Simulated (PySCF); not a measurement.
# The cost of calculations on C6H8O

C6H8O (SMILES C#CC(=C)OCC) has 15 atoms, and is taken here as neutral and with spin multiplicity 1. A TDDFT calculation at the B3LYP/def2-SVPD level (207 basis functions) finished in 51 s in PySCF, on 1 thread of an AMD EPYC. Every run below took under a minute.

Neighbour distances: C–O 1.36 to 1.41 Å, C–C 1.20 to 1.52 Å, C–H 1.05 to 1.10 Å. NMR calculation, run with PySCF 2.14.0 (with in-house routines). Settings: pcSseg-1 (159 functions); density fitting. PBE0 took 15 s on 1 thread of an Intel Xeon Platinum 8488C (Sapphire Rapids). Result: mean C shielding 103.7 ppm, mean H shielding 28.78 ppm, HOMO–LUMO gap 6.25 eV.

Another geometry was used too. Neighbour distances: C–O 1.35 to 1.41 Å, C–C 1.21 to 1.51 Å, C–H 1.07 to 1.11 Å. TDDFT calculation with polarisability, run with PySCF 2.14.0 (with in-house routines). Settings: def2-SVPD (207 functions); density fitting; continuum solvent, benzene. B3LYP (6 singlets) took 51 s on 1 thread of an AMD EPYC. Result: lowest singlet excitation 5.40 eV, HOMO–LUMO gap 5.69 eV.

Times are wall-clock times, each measured once on a shared host, where other jobs can slow it. The results hold for the settings shown, and need not be converged.
